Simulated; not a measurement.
# What HF and r²SCAN cost for GeSi2HClF

GeSi2HClF (SMILES F[SiH][Si]#[Ge][Cl]) has 6 atoms, and is taken here as neutral and with spin multiplicity 2. A run at the r²SCAN-D4/def2-SVP level (105 basis functions) needed 2.7 s, on 2 threads of an Intel Xeon 6975P-C (Granite Rapids). Every run below took under ten seconds.

Neighbour distances include: Ge–Cl 2.22 Å, Ge–Si 2.45 Å, Si–Si 2.24 Å, Si–F 1.64 Å. Single points, run with an electronic-structure code. Settings: unrestricted. Hardware for each run: 2 threads of an Intel Xeon 6975P-C (Granite Rapids).

| Method | Basis | Energy (hartree) | Wall time | Notes |
| --- | --- | --- | --- | --- |
| r²SCAN-D4 | def2-SVP (105 functions) | −3215.84881 | 2.7 s | no search from other starts |
| HF | STO-3G (51 functions) | −3176.08168 | 2.0 s |  |

No ratio is drawn from the two times, since the runs differ in settings. ⟨S²⟩ of the unrestricted determinant reaches 1.34, against 0.75 for a pure spin state.

The r²SCAN-D4/def2-SVP run was launched with `dft run input.yaml --threads 2 --pin off --max-ram 4350MiB --events-out events.jsonl --progress --plain --runs-dir runs`.

Times are wall-clock times, each measured once on a shared host, where other jobs can slow it. The times of the program are those of a development build of December 2026. Unless noted, its times include a search for a lower state from other starts. The results hold for the settings shown, and need not be converged.
